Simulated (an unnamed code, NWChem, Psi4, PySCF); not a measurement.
# How long does CCSD(T) take for C2H3O?

C2H3O (SMILES C[C]=O) has 6 atoms, and is taken here as neutral and with spin multiplicity 4, which need not be its ground state. A run at the CCSD(T)/def2-TZVP level (111 basis functions) needed 97 s in the unnamed code, on 1 thread of an Intel Xeon Platinum 8259CL (Cascade Lake).

Neighbour distances: C–O 1.18 Å, C–C 1.50 Å, C–H 1.09 Å. Single points, run with the unnamed code. Settings: def2-TZVP (111 functions); unrestricted. Each run used 1 thread of an Intel Xeon Platinum 8259CL (Cascade Lake).

| Method | Energy (hartree) | Correlation energy (hartree) | Wall time | Notes |
| --- | --- | --- | --- | --- |
| BLYP | −152.96279 | – | 17 s |  |
| PBE | −152.82382 | – | 14 s |  |
| r²SCAN | −152.93213 | – | 21 s |  |
| HF | −152.18450 | – | 9.0 s |  |
| B3LYP | −153.01192 | – | 20 s |  |
| PBE0 | −152.83550 | – | 21 s |  |
| ωB97M-V | −152.93864 | – | 98 s |  |
| B2PLYP | −152.87831 | – | 21 s | 3 frozen orbitals |
| MP2 | −152.63306 | −0.44857 | 12 s | 3 frozen orbitals |
| RPA@PBE | −152.93463 | −0.80941 | 24 s | 3 frozen orbitals |
| CCSD(T) | −152.68902 | −0.50452 | 97 s | 3 frozen orbitals |

No ratio to PBE is drawn for the higher levels, because of different settings or searches for a lower state. MP2 gives 89 % of the correlation energy of CCSD(T).

The geometry is the same as above. Single points, computed with Psi4 1.11. Settings: def2-TZVP (111 functions); unrestricted.

| Method | Energy (hartree) | Correlation energy (hartree) | Dipole (D) | Notes |
| --- | --- | --- | --- | --- |
| PBE | −152.82382 | – | 1.88 |  |
| r²SCAN | −152.93213 | – | 1.62 | also forces |
| HF | −152.18450 | – | 1.01 | also forces |
| ωB97X-V | −152.94953 | – | 1.35 |  |
| DSD-PBEP86 | −152.73632 | – | – | 3 frozen orbitals |
| MP2 | −152.63306 | −0.44857 | – | 3 frozen orbitals |
| MP3 | −152.66660 | −0.48210 | – | 3 frozen orbitals |
| CCSD | −152.67255 | −0.48806 | – | 3 frozen orbitals |

MP2 gives 92 % of the correlation energy of CCSD.

The geometry is the same as above. Single points, run with PySCF 2.14.0. Settings: def2-TZVP (111 functions); unrestricted.

| Method | Energy (hartree) | Dipole (D) | Notes |
| --- | --- | --- | --- |
| PBE | −152.82382 | 1.88 |  |
| r²SCAN | −152.93213 | 1.62 |  |
| B3LYP | −153.01192 | 1.55 |  |
| B2PLYP | −152.87831 | – | 3 frozen orbitals |

The geometry is the same as above. Single points, run with NWChem 7.3.0. Settings: def2-TZVP (111 functions); unrestricted.

| Method | Energy (hartree) | Correlation energy (hartree) | Dipole (D) | Notes |
| --- | --- | --- | --- | --- |
| PBE | −152.82382 | – | 1.88 |  |
| r²SCAN | −152.93214 | – | 1.62 |  |
| HF | −152.18450 | – | 1.01 |  |
| PBE0 | −152.83550 | – | 1.44 |  |
| B2PLYP | −152.87831 | – | – | 3 frozen orbitals |
| MP2 | −152.63306 | −0.44857 | – | 3 frozen orbitals |

The CCSD(T) run was launched with `dft run job.yaml --threads 1 --pin off --max-ram 3480MiB --events-out events.jsonl --progress --plain --runs-dir runs`.

Each time is the wall time of a single run on a shared host, where other jobs can slow it. The times of the unnamed code are those of a development build of December 2026. Unless noted, its times include a search for a lower state from other starts. Results belong to these settings; their convergence is not shown here.
